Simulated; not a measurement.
# Timings for CH3ClCuSn: r²SCAN, CCSD(T) and more

CH3ClCuSn (SMILES [CH3][Sn+]([Cl])[Cu]) has 7 atoms, and is taken here with a charge of +1 and with spin multiplicity 1. A run at the CCSD(T)/def2-SVP level (104 basis functions) needed 23 s, on 2 threads of an Intel Xeon Platinum 8259CL (Cascade Lake).

Neighbour distances: Cu–Sn 2.46 Å, Sn–Cl 2.36 Å, Sn–C 2.18 Å, C–H 1.10 to 1.11 Å. Single points, run with an electronic-structure code. Settings: core potential. Each run used 2 threads of an Intel Xeon Platinum 8259CL (Cascade Lake).

| Method | Basis | Energy (hartree) | Correlation energy (hartree) | HOMO–LUMO gap (eV) | Wall time | Notes |
| --- | --- | --- | --- | --- | --- | --- |
| PBE0 | def2-TZVPD (214 functions) | −2354.33542 | – | 4.52 | 15 s | also forces |
| MP2 | def2-TZVPP (229 functions) | −2352.77689 | −1.50531 | – | 12 s | 15 frozen orbitals |
| CCSD(T) | def2-SVP (104 functions) | −2351.59308 | −0.76099 | – | 23 s | 15 frozen orbitals |

No ratio to PBE0/def2-TZVPD is drawn for MP2/def2-TZVPP or CCSD(T)/def2-SVP, since the runs differ in settings.

Another geometry was used too. Neighbour distances: Cu–Sn 2.55 Å, Sn–Cl 2.29 Å, Sn–C 2.22 Å, C–H 1.09 Å. Single point, run with an electronic-structure code. Settings: def2-SVP (104 functions); no search from other starts; core potential. r²SCAN-D4 took 2.8 s on 2 threads of an Intel Xeon Platinum 8259CL (Cascade Lake). Result: energy −2354.32510 hartree, HOMO–LUMO gap 2.80 eV.

The CCSD(T)/def2-SVP run was launched with `dft run input.yaml --threads 2 --pin off --max-ram 4350MiB --events-out events.jsonl --progress --plain --runs-dir runs`.

Times are wall-clock times, each measured once on a host shared with other jobs, which makes it rough. The program was a development build of December 2026, and later builds may differ in speed. Unless noted, its times include a search for a lower state from other starts. The results hold for the settings shown, and need not be converged.
